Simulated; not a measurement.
# The cost of calculations on NaLiSe

The system is a crystal of composition NaLiSe. A relaxation of cell and atoms at the r²SCAN level (12 atoms, 4×6×4 k mesh) finished in 5.5 min, on 1 thread of an Arm Neoverse V1.

Starting cell: 12 atoms, space group Pnma, edges of 7.119, 4.239 and 7.681 Å, angles of 90°, 19.32 Å³ per atom. Relaxations of cell and atoms, computed with an electronic-structure code. Settings: a 4×6×4 k mesh; no spin polarisation. Each run used 1 thread of an Arm Neoverse V1.

| Method | Basis | Relaxed volume (Å³/atom) | Gap (eV) | Wall time |
| --- | --- | --- | --- | --- |
| PBE | PAW, 420 eV | 19.93 | 2.45 | 2.9 min |
| r²SCAN | PAW, 500 eV | 19.50 | 3.28 | 5.5 min |

No ratio is drawn from the two times, since the runs differ in settings.

The r²SCAN run was launched with `dft run input.yaml --threads 1 --pin off --max-ram 2560MiB --backend cpu --events-out ev --progress --plain --runs-dir out`.

Times are wall-clock times, each measured once on a shared host, where other jobs can slow it. The program was a development build of December 2026, and later builds may differ in speed. Gaps are read on the k mesh, which can miss the band edges. Results belong to these settings; their convergence is not shown here.
